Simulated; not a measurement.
TiS: results and run times by method

TiS has 2 atoms, and is taken here with a charge of +1 and with spin multiplicity 4, which need not be its ground state. A run at the CCSDT(Q)/def2-TZVPP level (106 basis functions) took 57 s, on one NVIDIA H100 GPU and 2 threads of an AMD EPYC 7R13 (Zen 3).

Neighbour distances: Ti–S 2.07 Å. Single points, computed with an electronic-structure code. Settings: unrestricted.

Method    Basis                       Energy (hartree)  Correlation energy (hartree)  Wall time  Hardware                                            Notes
PBE       def2-TZVPP (106 functions)  −1246.92211       –                             17 s       1 × NVIDIA H100 + 2 threads, AMD EPYC 7R13 (Zen 3)
r²SCAN    def2-TZVPP (106 functions)  −1247.26066       –                             18 s       1 × NVIDIA H100 + 2 threads, AMD EPYC 7R13 (Zen 3)  also forces
HF        def2-TZVPP (106 functions)  −1245.71110       –                             38 s       1 thread, AMD EPYC 7R13 (Zen 3)
B3LYP     def2-TZVPP (106 functions)  −1247.34949       –                             7.5 s      1 × NVIDIA H100 + 2 threads, AMD EPYC 7R13 (Zen 3)
PBE0      def2-TZVPP (106 functions)  −1246.97916       –                             13 s       1 × NVIDIA H100 + 2 threads, AMD EPYC 7R13 (Zen 3)  also forces
ωB97M-V   def2-TZVPP (106 functions)  −1247.23860       –                             31 s       1 × NVIDIA H100 + 2 threads, AMD EPYC 7R13 (Zen 3)  also forces
B2PLYP    def2-TZVPP (106 functions)  −1246.94175       –                             24 s       1 × NVIDIA H100 + 2 threads, AMD EPYC 7R13 (Zen 3)  14 frozen orbitals
RPA@PBE   def2-TZVPP (106 functions)  −1246.05305       −0.40385                      25 s       1 × NVIDIA H100 + 2 threads, AMD EPYC 7R13 (Zen 3)  14 frozen orbitals
CCSD(T)   def2-TZVPP (106 functions)  −1245.93273       −0.22161                      67 s       1 × NVIDIA H100 + 2 threads, AMD EPYC 7R13 (Zen 3)  14 frozen orbitals
CCSD(T)   def2-QZVPP (163 functions)  −1245.97510       −0.23639                      2.2 min    1 × NVIDIA H100 + 2 threads, AMD EPYC 7R13 (Zen 3)  14 frozen orbitals
CCSDT(Q)  def2-TZVPP (106 functions)  −1245.93589       −0.22477                      57 s       1 × NVIDIA H100 + 2 threads, AMD EPYC 7R13 (Zen 3)  14 frozen orbitals

No ratio to PBE/def2-TZVPP is drawn for the higher levels, because of different settings or searches for a lower state. CCSDT(Q)/def2-TZVPP lies 3.16 millihartree below CCSD(T)/def2-TZVPP. The T1 diagnostic reaches 0.047, so coupled cluster is less dependable here than usual.

The CCSDT(Q)/def2-TZVPP run was launched with:
    dft run in.yaml --threads 2 --pin off --events-out ev --progress --plain --max-ram 16896MiB --backend cuda --devices 0, --max-vram 18GiB

Each time is the wall time of a single run on a host shared with other jobs, which makes it rough. Other jobs may have used the GPU too. The program was a development build of December 2026, and later builds may differ in speed. Unless noted, its times include a search for a lower state from other starts. Results belong to these settings; their convergence is not shown here.
